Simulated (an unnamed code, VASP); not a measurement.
Sr33O32 at 2 levels of theory: results, times and hardware

The system is a supercell of composition Sr33O32 with a charge of +2 per cell. A run at the HSE06 level (65 atoms, 1×1×1 shifted k mesh) needed 14 s in the unnamed code, on one NVIDIA GB200 GPU and 8 threads of an Arm Neoverse V2.

Cell: 65 atoms, edges of 10.245 Å, angles of 90°, 16.55 Å³ per atom. Single point with forces, populations and analysis of states, computed with the unnamed code. Settings: plane waves to 420 eV with PAW; a 1×1×1 shifted k mesh; no spin polarisation; symmetry off. HSE06 took 14 s on one NVIDIA GB200 GPU and 8 threads of an Arm Neoverse V2. Result: gap 5.44 eV, largest force 0.098 eV/Å.

The cell is the same as above. Single point with forces, stress and fields on a grid, computed with VASP 6.6.1. Settings: plane waves to 520 eV with PAW (O, Sr_sv); a 1×1×1 shifted k mesh; no spin polarisation; symmetry off; PBEsol with 1 MPI rank on an Intel Xeon Platinum 8375C (Ice Lake). Result: largest force 0.050 eV/Å.

The HSE06 run was launched with:
    dft run in.yaml --threads 8 --pin off --max-ram 118750MiB --runs-dir r --events-out ev --progress --plain --backend cuda --devices 0, --max-vram 170GiB

Each time is the wall time of a single run on a host shared with other jobs, which makes it rough. Other jobs may have used the GPU too. The times of the unnamed code are those of a development build of December 2026. Gaps lie between the cell's highest filled and lowest empty level on the k mesh. The results hold for the settings shown, and need not be converged.
